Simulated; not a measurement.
# What MP2 and CCSD(T) cost for C3H9BrOSi

C3H9BrOSi has 15 atoms, and is taken here as neutral and with spin multiplicity 3, which need not be its ground state. A run at the CCSD(T)/def2-SVP level (151 basis functions) needed 4.2 min, on 4 threads of an Arm Neoverse V1. Every run below took under five minutes.

Neighbour distances include: Si–O 1.71 Å, C–O 1.39 Å, C–C 1.52 Å, Br–H 1.83 Å. Single points, computed with an electronic-structure code. Settings: unrestricted. Each one ran with 4 threads of an Arm Neoverse V1.

| Method | Basis | Energy (hartree) | Correlation energy (hartree) | Wall time | Notes |
| --- | --- | --- | --- | --- | --- |
| MP2 | def2-TZVPP (340 functions) | −3056.23223 | −1.13979 | 69 s | 18 frozen orbitals |
| CCSD(T) | def2-SVP (151 functions) | −3055.47291 | −1.02205 | 4.2 min | 18 frozen orbitals |

No cost ratio is given, since the runs differ in settings.

The CCSD(T)/def2-SVP run was launched with `dft run input.yaml --threads 4 --pin off --max-ram 7830MiB --events-out events.jsonl --progress --plain --runs-dir runs`.

Each time is the wall time of a single run on a host shared with other jobs, which makes it rough. The program was a development build of December 2026, and later builds may differ in speed. Unless noted, its times include a search for a lower state from other starts. The results hold for the settings shown, and need not be converged.
